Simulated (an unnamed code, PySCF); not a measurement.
# What r²SCAN cost for C5H2ClFOS

C5H2ClFOS (SMILES Fc1cocc(Cl)c1=S) has 11 atoms, and is taken here as neutral and with spin multiplicity 1.

Neighbour distances include: C–Cl 1.71 Å, C–S 1.64 Å, C–F 1.33 Å, C–O 1.34 Å. Single points, computed with the unnamed code. Each run used 4 threads of an Arm Neoverse V1.
- r²SCAN-D4 (def2-SVP, 144 functions; no search from other starts): 2.2 s; energy −1224.36228 hartree
- HF (STO-3G, 55 functions): 0.32 s; energy −1207.73585 hartree

No ratio is drawn from the two times, since the runs differ in settings.

Neighbour distances include: C–Cl 1.71 Å, C–S 1.64 Å, C–F 1.33 Å, C–O 1.34 Å. TDDFT calculation with polarisability and fields on a grid, computed with PySCF 2.14.0 (with in-house routines). Settings: def2-SVPD (216 functions); density fitting; PBE0 (6 singlets and 2 triplets). Result: lowest singlet excitation 2.31 eV, HOMO–LUMO gap 3.79 eV.

The r²SCAN-D4/def2-SVP run was launched with `dft run input.yaml --threads 4 --pin off --max-ram 7830MiB --events-out events.jsonl --progress --plain --runs-dir runs`.

Each time is the wall time of a single run on a shared host, where other jobs can slow it. The unnamed code was a development build of December 2026, and later builds may differ in speed. Unless noted, its times include a search for a lower state from other starts. The results hold for the settings shown, and need not be converged.
